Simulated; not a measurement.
What PBEsol and HSE06 cost for Ga16As3P13

The system is a periodic cell of composition Ga16As3P13. A run at the HSE06 level (64 atoms, 1×1×1 k mesh) took 29 s, on one NVIDIA GB300 GPU and 8 threads of an Arm Neoverse V2.

Cell: 64 atoms, edges of 10.958 Å, angles of 90°, 20.56 Å³ per atom. Single point with forces, populations and analysis of states, computed with an electronic-structure code. Settings: plane waves to 420 eV with PAW; a 1×1×1 k mesh; no spin polarisation. HSE06 took 29 s on one NVIDIA GB300 GPU and 8 threads of an Arm Neoverse V2. Result: gap 2.10 eV, largest force 0.075 eV/Å.

Starting cell: 64 atoms, edges of 10.961 Å, angles of 90°, 20.58 Å³ per atom. Relaxation of the atoms and part of the cell, run with an electronic-structure code. Further output: populations. Settings: plane waves to 420 eV with PAW; a 1×1×1 shifted k mesh; no spin polarisation; symmetry off. PBEsol took 6.9 s on one NVIDIA GB300 GPU and 8 threads of an Arm Neoverse V2. Result: relaxed volume 20.56 Å³/atom, gap 1.79 eV.

The HSE06 run was launched with:
    dft run in.yaml --threads 8 --pin off --max-ram 118750MiB --runs-dir r --events-out ev --progress --plain --backend cuda --devices 0,

Each time is the wall time of a single run on a shared host, where other jobs can slow it. Other jobs may have used the GPU too. The program was a development build of December 2026, and later builds may differ in speed. Gaps are read on the k mesh, which can miss the band edges. The results hold for the settings shown, and need not be converged.
